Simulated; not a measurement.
# The cost of calculations on K2TiCl6

The system is a crystal of composition K2TiCl6. A relaxation of cell and atoms at the r²SCAN+rVV10 level (9 atoms, 6×6×4 k mesh) finished in 92 s, on 4 threads of an Intel Xeon Platinum 8488C (Sapphire Rapids). Every run below took under five minutes.

Starting cell: 9 atoms, space group P-31m, edges of 7.166, 7.166 and 5.922 Å, angles of 90°, 90° and 120°, 29.27 Å³ per atom. Relaxation of cell and atoms, computed with an electronic-structure code. Further output: fields on a grid. Settings: plane waves to 500 eV with PAW; a 6×6×4 k mesh; no spin polarisation. r²SCAN+rVV10 took 92 s on 4 threads of an Intel Xeon Platinum 8488C (Sapphire Rapids). Result: relaxed volume 28.91 Å³/atom, gap 2.54 eV.

Starting cell: 9 atoms, space group P-31m, edges of 6.622, 6.622 and 6.214 Å, angles of 90°, 90° and 120°, 26.22 Å³ per atom. Relaxation of cell and atoms, run with an electronic-structure code. Settings: plane waves to 420 eV with PAW; a 6×6×4 k mesh; no spin polarisation. PBEsol took 39 s on 4 threads of an Intel Xeon Platinum 8488C (Sapphire Rapids). Result: relaxed volume 29.27 Å³/atom, gap 2.27 eV.

The r²SCAN+rVV10 run was launched with `dft run input.yaml --threads 4 --pin off --max-ram 4608MiB --backend cpu --events-out ev --progress --plain --runs-dir out`.

Times are wall-clock times, each measured once on a host shared with other jobs, which makes it rough. The times of the program are those of a development build of December 2026. Gaps are read on the k mesh, which can miss the band edges. The results hold for the settings shown, and need not be converged.
